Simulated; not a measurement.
# The cost of calculations on C5H6Cl2O2

C5H6Cl2O2 (SMILES C=C(C(=O)OC)C(Cl)Cl) has 15 atoms, and is taken here as neutral and with spin multiplicity 1. A run at the r²SCAN-D4/def2-SVP level (164 basis functions) took 2.4 s, on 4 threads of an Arm Neoverse V1.

Neighbour distances: C–Cl 1.78 Å, C–O 1.21 to 1.42 Å, C–C 1.33 to 1.50 Å, C–H 1.08 to 1.09 Å. Single points, computed with an electronic-structure code. Each one ran with 4 threads of an Arm Neoverse V1.

| Method | Basis | Energy (hartree) | Wall time | Notes |
| --- | --- | --- | --- | --- |
| r²SCAN-D4 | def2-SVP (164 functions) | −1264.18423 | 2.4 s | no search from other starts |
| HF | STO-3G (59 functions) | −1247.31177 | 0.32 s |  |

No ratio is drawn from the two times, since the runs differ in settings.

The r²SCAN-D4/def2-SVP run was launched with `dft run input.yaml --threads 4 --pin off --max-ram 7830MiB --events-out events.jsonl --progress --plain --runs-dir runs`.

Each time is the wall time of a single run on a host shared with other jobs, which makes it rough. The program was a development build of December 2026, and later builds may differ in speed. Unless noted, its times include a search for a lower state from other starts. Results belong to these settings; their convergence is not shown here.
